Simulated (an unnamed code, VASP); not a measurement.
# PBEsol and r²SCAN for CdSnS2

The system is a crystal of composition CdSnS2. A relaxation of cell and atoms at the r²SCAN+rVV10 level (4 atoms, 8×8×8 k mesh) took 1.7 min in the unnamed code, on 2 threads of an AMD EPYC (Zen 3).

Starting cell: 4 atoms, space group R-3m, edges of 6.773 Å, angles of 34.1°, 21.77 Å³ per atom. Relaxation of cell and atoms, run with the unnamed code. Settings: plane waves to 500 eV with PAW; an 8×8×8 k mesh; no spin polarisation. r²SCAN+rVV10 took 1.7 min on 2 threads of an AMD EPYC (Zen 3). Result: relaxed volume 22.17 Å³/atom, gap 0.49 eV.

The cell is the same as at the start above. Single point with forces and stress, run with VASP 6.6.1. Settings: plane waves to 500 eV with PAW (Cd, S, Sn_d); a 6×6×6 k mesh; no spin polarisation; PBEsol. Result: gap 0.27 eV, pressure 0.2 GPa, largest force 0.028 eV/Å.

The r²SCAN+rVV10 run was launched with `dft run input.yaml --threads 2 --pin off --max-ram 2211MiB --backend cpu --events-out ev --progress --plain --runs-dir out`.

Times are wall-clock times, each measured once on a shared host, where other jobs can slow it. The unnamed code was a development build of December 2026, and later builds may differ in speed. Gaps are read on the k mesh, which can miss the band edges. The results hold for the settings shown, and need not be converged.
